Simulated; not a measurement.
# What PBE and CCSD(T) cost for K2Na2

K2Na2 has 4 atoms, and is taken here as neutral and with spin multiplicity 1. A run at the CCSD(T)/def2-TZVPP level (130 basis functions) took 17 s, on 4 threads of an Arm Neoverse V2, building on an earlier run. Every run below took under a minute.

Neighbour distances: K–Na 3.64 Å, Na–Na 3.33 Å. Single points, run with an electronic-structure code. Settings: no search from other starts; started from an earlier run. Each one ran with 4 threads of an Arm Neoverse V2.
- BLYP (def2-TZVP, 130 functions): 1.7 s; energy −1524.42308 hartree, HOMO–LUMO gap 0.67 eV
- PBE (def2-TZVP, 130 functions; also forces): 1.6 s; energy −1523.76371 hartree, HOMO–LUMO gap 0.68 eV, dipole 0.02 D
- r²SCAN (def2-TZVP, 130 functions): 3.1 s; energy −1524.27799 hartree, HOMO–LUMO gap 0.76 eV
- PBE0 (def2-TZVP, 130 functions): 1.9 s; energy −1523.88288 hartree, HOMO–LUMO gap 1.43 eV
- r²SCANh (def2-TZVP, 130 functions): 3.3 s; energy −1524.27403 hartree, HOMO–LUMO gap 1.04 eV
- CCSD(T) (def2-TZVPP, 130 functions; 12 frozen orbitals): 17 s; energy −1522.75267 hartree, correlation energy −0.74773 hartree

No ratio to PBE/def2-TZVP is drawn for the higher levels, since the runs differ in settings.

The CCSD(T)/def2-TZVPP run was launched with `dft run in.yaml --threads 4 --pin off --events-out ev --progress --plain --max-ram 3916MiB`.

Times are wall-clock times, each measured once on a host shared with other jobs, which makes it rough. The times of the program are those of a development build of December 2026. The results hold for the settings shown, and need not be converged.
